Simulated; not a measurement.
# AlSi63C64: results and run times by method

The system is a supercell of composition AlSi63C64 with a charge of +1 per cell. A run at the HSE06 level (128 atoms, 1×1×1 shifted k mesh) took 54 s, on one NVIDIA GB200 GPU and 8 threads of an Arm Neoverse V2. Every run below took under a minute.

Cell: 128 atoms, edges of 12.323 Å, angles of 60°, 10.34 Å³ per atom. Single point with forces, populations and analysis of states, computed with an electronic-structure code. Settings: plane waves to 420 eV with PAW; a 1×1×1 shifted k mesh; spin-polarised; symmetry off. HSE06 took 54 s on one NVIDIA GB200 GPU and 8 threads of an Arm Neoverse V2. Result: largest force 0.351 eV/Å.

At one k point in this cell, the results of HSE06 may be off.

Starting cell: 128 atoms, edges of 12.323 Å, angles of 60°, 10.34 Å³ per atom. Its atoms' positions may differ from those above. Relaxation of the atoms, computed with an electronic-structure code. Further output: populations. Settings: plane waves to 420 eV with PAW; a 1×1×1 shifted k mesh; spin-polarised; symmetry off. PBEsol took 10 s on one NVIDIA GB200 GPU and 8 threads of an Arm Neoverse V2. Result: gap 0.07 eV, net moment 1.90 μB.

The HSE06 run was launched with `dft run in.yaml --threads 8 --pin off --max-ram 118750MiB --runs-dir r --events-out ev --progress --plain --backend cuda --devices 0, --max-vram 170GiB`.

Each time is the wall time of a single run on a host shared with other jobs, which makes it rough. Other jobs may have used the GPU too. The times of the program are those of a development build of December 2026. With spin, its times can include a search for a lower state. Gaps lie between the cell's highest filled and lowest empty level on the k mesh. Results belong to these settings; their convergence is not shown here.
